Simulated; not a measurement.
# Timings for CH5AgGeO: r²SCAN and PBE0

CH5AgGeO (SMILES [CH3][GeH]([OH])[Ag]) has 9 atoms, and is taken here as neutral and with spin multiplicity 3, which need not be its ground state. A run at the PBE0/def2-TZVPD level (216 basis functions) needed 13 s, on 2 threads of an Intel Xeon at 2.7 GHz.

Neighbour distances include: Ag–Ge 2.48 Å, Ge–O 1.81 Å, Ge–C 1.97 Å, Ge–H 1.55 Å. Single point, run with an electronic-structure code. Settings: def2-TZVPD (216 functions); unrestricted; core potential. PBE0 took 13 s on 2 threads of an Intel Xeon at 2.7 GHz. Result: energy −2339.93340 hartree.

Another geometry was used too. Neighbour distances include: Ag–Ge 2.48 Å, Ge–O 1.79 Å, Ge–C 2.01 Å, Ge–H 1.53 Å. Single point, computed with an electronic-structure code. Settings: def2-SVP (116 functions); unrestricted; no search from other starts; core potential. r²SCAN-D4 took 6.3 s on 2 threads of an Intel Xeon at 2.7 GHz. Result: energy −2339.87367 hartree.

The PBE0/def2-TZVPD run was launched with `dft run input.yaml --threads 2 --pin off --max-ram 4350MiB --events-out events.jsonl --progress --plain --runs-dir runs`.

Times are wall-clock times, each measured once on a shared host, where other jobs can slow it. The times of the program are those of a development build of December 2026. Unless noted, its times include a search for a lower state from other starts. Results belong to these settings; their convergence is not shown here.
